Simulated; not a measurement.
YNbO3: results and run times by method

The system is a crystal of composition YNbO3. A run at the r²SCAN level (5 atoms, 10×10×10 k mesh) needed 11 s, on 1 thread of an Intel Xeon Platinum 8488C (Sapphire Rapids).

Cell: 5 atoms, space group Pm-3m, edges of 4.021 Å, angles of 90°, 13.01 Å³ per atom. Single points with forces and stress, run with an electronic-structure code. Settings: a 10×10×10 k mesh; no spin polarisation. Each run used 1 thread of an Intel Xeon Platinum 8488C (Sapphire Rapids).

Method  Basis        Gap (eV)  Pressure (GPa)  Wall time
PBE     PAW, 420 eV  none      0.0             3.7 s
r²SCAN  PAW, 500 eV  none      −3.2            11 s

No cost ratio is given, since the runs differ in settings.

The r²SCAN run was launched with:
    dft run input.yaml --threads 1 --pin off --max-ram 2560MiB --backend cpu --events-out ev --progress --plain --runs-dir out

Each time is the wall time of a single run on a host shared with other jobs, which makes it rough. The program was a development build of December 2026, and later builds may differ in speed. The results hold for the settings shown, and need not be converged.
